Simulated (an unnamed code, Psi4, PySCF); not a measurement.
# What PBE cost for CH5B

CH5B has 7 atoms, and is taken here as neutral and with spin multiplicity 1.

Neighbour distances: B–C 1.64 Å, C–H 1.10 to 1.11 Å, B–H 1.24 to 1.25 Å. Single points, run with the unnamed code. Settings: STO-3G (15 functions). Hardware for each run: 1 thread of an Arm Neoverse V1.

| Method | Energy (hartree) | Correlation energy (hartree) | Wall time | Notes |
| --- | --- | --- | --- | --- |
| BLYP | −65.05965 | – | 0.95 s |  |
| PBE | −65.00170 | – | 0.95 s |  |
| r²SCAN | −65.06745 | – | 2.2 s |  |
| HF | −64.62363 | – | 0.08 s |  |
| B3LYP | −65.12470 | – | 0.91 s |  |
| HSE06 | −65.02160 | – | 1.2 s |  |
| ωB97M-V | −65.08294 | – | 17 s |  |
| B2PLYP | −64.98113 | – | 1.2 s | 2 frozen orbitals |
| MP2 | −64.71576 | −0.09213 | 0.08 s | 2 frozen orbitals |
| RPA@PBE | −64.81889 | −0.20102 | 1.4 s | 2 frozen orbitals |
| CCSD(T) | −64.75205 | −0.12842 | 0.12 s | 2 frozen orbitals |
| CCSDT | −64.75233 | −0.12869 | 0.26 s | 2 frozen orbitals |
| CCSDT(Q) | −64.75239 | −0.12876 | 0.28 s | 2 frozen orbitals |
| CCSDTQ | −64.75239 | −0.12876 | 3.9 s | 2 frozen orbitals |
| full CI | −64.75240 | – | 14 s | 2 frozen orbitals |

On like hardware and at like settings, B2PLYP took about as long as HSE06, RPA@PBE about 1.2 times as long and full CI about 12 times as long. No ratio to HSE06 is drawn for the other higher levels, because of different settings or a very short run. CCSDTQ lies 0.34 millihartree below CCSD(T).

The geometry is the same as above. Single points, run with PySCF 2.14.0. Settings: STO-3G (15 functions).

| Method | Energy (hartree) | Correlation energy (hartree) | HOMO–LUMO gap (eV) | Dipole (D) | Notes |
| --- | --- | --- | --- | --- | --- |
| PBE | −65.00170 | – | 5.25 | 0.74 |  |
| r²SCAN | −65.06745 | – | 6.18 | 0.76 |  |
| PBE0 | −65.02705 | – | 8.08 | 0.75 |  |
| B2PLYP | −64.98113 | – | – | – | 2 frozen orbitals |
| MP2 | −64.71576 | −0.09213 | – | – | 2 frozen orbitals |
| CISD | −64.74425 | −0.12062 | – | – | 2 frozen orbitals |
| CCSD(T) | −64.75205 | −0.12842 | – | – | 2 frozen orbitals |
| CCSDTQ | −64.75239 | −0.12876 | – | – | 2 frozen orbitals |

CCSDTQ lies 0.34 millihartree below CCSD(T).

The geometry is the same as above. Single points, run with Psi4 1.11. Settings: def2-SVPD (80 functions).

| Method | Energy (hartree) | Correlation energy (hartree) | HOMO–LUMO gap (eV) | Dipole (D) | Notes |
| --- | --- | --- | --- | --- | --- |
| revPBE | −65.84183 | – | 4.29 | 0.76 | also forces |
| r²SCAN | −65.80881 | – | 4.92 | 0.76 |  |
| HF | −65.36506 | – | 13.49 | 0.78 | also forces |
| HSE06 | −65.77410 | – | 5.83 | 0.74 |  |
| MP2 | −65.61202 | −0.24697 | – | – | 2 frozen orbitals |
| CCSD | −65.64877 | −0.28371 | – | – | 2 frozen orbitals |

No ratio to revPBE is drawn for the higher levels, since the runs differ in hardware or settings. MP2 gives 87 % of the correlation energy of CCSD.

Neighbour distances at the start: B–C 1.60 Å, C–H 1.11 Å, B–H 1.19 Å. Geometry optimisations, run with the unnamed code.

| Method | Basis | Energy (hartree) | Dipole (D) | Wall time | Hardware |
| --- | --- | --- | --- | --- | --- |
| PBE-D4 | def2-SVP (53 functions) | −65.77431 | 0.89 | 7.8 s | 1 thread, Arm Neoverse V2 |
| r²SCAN-D4 | def2-SVP (53 functions) | −65.83675 | 0.82 | 11 s | 1 thread, Arm Neoverse V2 |
| PBE0 | def2-SVPD (80 functions) | −65.79807 | 0.73 | 12 s | 1 thread, Arm Neoverse V1 |

No ratio to PBE-D4/def2-SVP is drawn for r²SCAN-D4/def2-SVP or PBE0/def2-SVPD, because of different hardware or settings or possibly different numbers of steps.

The CCSD/def2-SVPD run was launched with `psi4 -n 1 ch5b.dat ch5b.out`.

Times are wall-clock times, each measured once on a shared host, where other jobs can slow it. The times of the unnamed code are those of a development build of December 2026. Unless noted, its times include a search for a lower state from other starts. The results hold for the settings shown, and need not be converged.
